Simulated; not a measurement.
What BLYP and CCSD(T) cost for Al2H4O2F2

Al2H4O2F2 has 10 atoms, and is taken here as neutral and with spin multiplicity 1. A run at the CCSD(T)/def2-TZVPP level (264 basis functions) finished in 4.0 min, on 4 threads of an Arm Neoverse V2.

Neighbour distances include: Al–Al 2.80 Å, Al–F 1.65 Å, Al–O 1.84 Å, Al–H 1.57 Å. Single points, computed with an electronic-structure code. Hardware for each run: 4 threads of an Arm Neoverse V2.

Method      Basis                       Energy (hartree)  Correlation energy (hartree)  HOMO–LUMO gap (eV)  Dipole (D)  Wall time  Notes
BLYP-D4     def2-TZVPP (264 functions)  −837.90878        –                             6.48                –           2.5 s
revPBE-D4   def2-TZVPP (264 functions)  −837.70197        –                             6.60                –           2.1 s
B97M-V      def2-TZVPP (264 functions)  −837.70091        –                             7.17                –           9.5 s
r²SCAN-D4   def2-TZVPP (264 functions)  −837.72876        –                             7.50                1.74        5.5 s      also forces
HSE06-D4    def2-TZVPP (264 functions)  −837.32184        –                             8.02                –           3.6 s
PBE0-D4     def2-TZVPP (264 functions)  −837.34953        –                             8.79                –           3.4 s
r²SCANh-D4  def2-TZVPP (264 functions)  −837.70555        –                             8.26                –           6.0 s
B2PLYP      def2-TZVPP (264 functions)  −837.50670        –                             –                   –           6.0 s      14 frozen orbitals
MP2         def2-QZVPP (488 functions)  −836.60013        −1.25262                      –                   –           23 s       14 frozen orbitals
RPA@PBE     def2-TZVPP (264 functions)  −837.01058        −1.77181                      –                   –           6.5 s      14 frozen orbitals
CCSD(T)     def2-TZVPP (264 functions)  −836.51810        −1.20387                      –                   –           4.0 min    14 frozen orbitals

At the same numerical settings on the same kind of machine, B2PLYP/def2-TZVPP took about 2.4 times as long as BLYP-D4/def2-TZVPP, RPA@PBE/def2-TZVPP about 2.6 times and CCSD(T)/def2-TZVPP about 98 times. No ratio to BLYP-D4/def2-TZVPP is drawn for r²SCAN-D4/def2-TZVPP or MP2/def2-QZVPP, since the runs differ in settings.

The CCSD(T)/def2-TZVPP run was launched with:
    dft run in.yaml --threads 4 --pin off --events-out ev --progress --plain --max-ram 10444MiB

Times are wall-clock times, each measured once on a shared host, where other jobs can slow it. The program was a development build of December 2026, and later builds may differ in speed. Unless noted, its times include a search for a lower state from other starts. The results hold for the settings shown, and need not be converged.
